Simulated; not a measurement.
# C3H2N2OS at 3 levels of theory: results, times and hardware

C3H2N2OS (SMILES O=Cc1ncns1) has 9 atoms, and is taken here as neutral and with spin multiplicity 1. A run at the CCSD(T)/def2-SVP level (112 basis functions) took 15 s, on 2 threads of an Intel Xeon. Every run below took under a minute.

Neighbour distances include: N–S 1.67 Å, C–S 1.74 Å, C–O 1.21 Å, C–N 1.31 to 1.36 Å. Single points, run with an electronic-structure code. Each run used 2 threads of an Intel Xeon.
- MP2 (def2-TZVPP, 256 functions; 11 frozen orbitals): 11 s; energy −697.41305 hartree, correlation energy −1.25983 hartree
- CCSD(T) (def2-SVP, 112 functions; 11 frozen orbitals): 15 s; energy −696.74224 hartree, correlation energy −1.08469 hartree

No cost ratio is given, since the runs differ in settings.

Another geometry was used too. Neighbour distances include: N–S 1.61 Å, C–S 1.76 Å, C–O 1.20 Å, C–N 1.30 to 1.33 Å. Single point, computed with an electronic-structure code. Settings: def2-SVP (112 functions); no search from other starts. r²SCAN-D4 took 1.9 s on 2 threads of an Intel Xeon. Result: energy −697.87264 hartree.

The CCSD(T)/def2-SVP run was launched with `dft run input.yaml --threads 2 --pin off --max-ram 4350MiB --events-out events.jsonl --progress --plain --runs-dir runs`.

Each time is the wall time of a single run on a shared host, where other jobs can slow it. The program was a development build of December 2026, and later builds may differ in speed. Unless noted, its times include a search for a lower state from other starts. Results belong to these settings; their convergence is not shown here.
